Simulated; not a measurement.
# Timings for CH10AlNSi2: HF and r²SCAN

CH10AlNSi2 (SMILES [AlH2][CH2]N([SiH3])[SiH3]) has 15 atoms, and is taken here as neutral and with spin multiplicity 1. A run at the r²SCAN-D4/def2-SVP level (132 basis functions) took 2.0 s, on 4 threads of an Arm Neoverse V1. Every run below took under ten seconds.

Neighbour distances include: Si–N 1.72 to 1.74 Å, Al–C 2.01 Å, C–N 1.49 Å, Si–H 1.45 to 1.51 Å. Single points, run with an electronic-structure code. Hardware for each run: 4 threads of an Arm Neoverse V1.
- r²SCAN-D4 (def2-SVP, 132 functions; no search from other starts): 2.0 s; energy −919.80460 hartree
- HF (STO-3G, 47 functions): 0.18 s; energy −907.19814 hartree

No ratio is drawn from the two times, since the runs differ in settings.

The r²SCAN-D4/def2-SVP run was launched with `dft run input.yaml --threads 4 --pin off --max-ram 7830MiB --events-out events.jsonl --progress --plain --runs-dir runs`.

Each time is the wall time of a single run on a shared host, where other jobs can slow it. The times of the program are those of a development build of December 2026. Unless noted, its times include a search for a lower state from other starts. The results hold for the settings shown, and need not be converged.
